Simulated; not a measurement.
# How long does CCSD(T) take for Ge2SiH7Br?

Ge2SiH7Br (SMILES [GeH3][SiH]([GeH3])Br) has 11 atoms, and is taken here as neutral and with spin multiplicity 1. A run at the CCSD(T)/def2-SVP level (149 basis functions) finished in 90 s, on 2 threads of an Intel Xeon at 2.5 GHz (Skylake/Cascade Lake). Every run below took under five minutes.

Neighbour distances: Si–Br 2.26 Å, Ge–Si 2.38 Å, Ge–H 1.54 Å, Si–H 1.49 Å. Single points, computed with an electronic-structure code. Each one ran with 2 threads of an Intel Xeon at 2.5 GHz (Skylake/Cascade Lake).

| Method | Basis | Energy (hartree) | Correlation energy (hartree) | Wall time | Notes |
| --- | --- | --- | --- | --- | --- |
| MP2 | def2-TZVPP (284 functions) | −7017.14333 | −0.92669 | 36 s | 32 frozen orbitals |
| CCSD(T) | def2-SVP (149 functions) | −7016.12821 | −0.86031 | 90 s | 32 frozen orbitals |

No cost ratio is given, since the runs differ in settings.

Another geometry was used too. Neighbour distances: Si–Br 2.24 Å, Ge–Si 2.34 Å, Ge–H 1.50 Å, Si–H 1.46 Å. Single point, computed with an electronic-structure code. Settings: def2-SVP (149 functions); no search from other starts. r²SCAN-D4 took 6.9 s on 2 threads of an Intel Xeon at 2.5 GHz (Skylake/Cascade Lake). Result: energy −7020.93076 hartree, HOMO–LUMO gap 5.49 eV.

The CCSD(T)/def2-SVP run was launched with `dft run input.yaml --threads 2 --pin off --max-ram 5220MiB --events-out events.jsonl --progress --plain --runs-dir runs`.

Each time is the wall time of a single run on a host shared with other jobs, which makes it rough. The times of the program are those of a development build of December 2026. Unless noted, its times include a search for a lower state from other starts. Results belong to these settings; their convergence is not shown here.
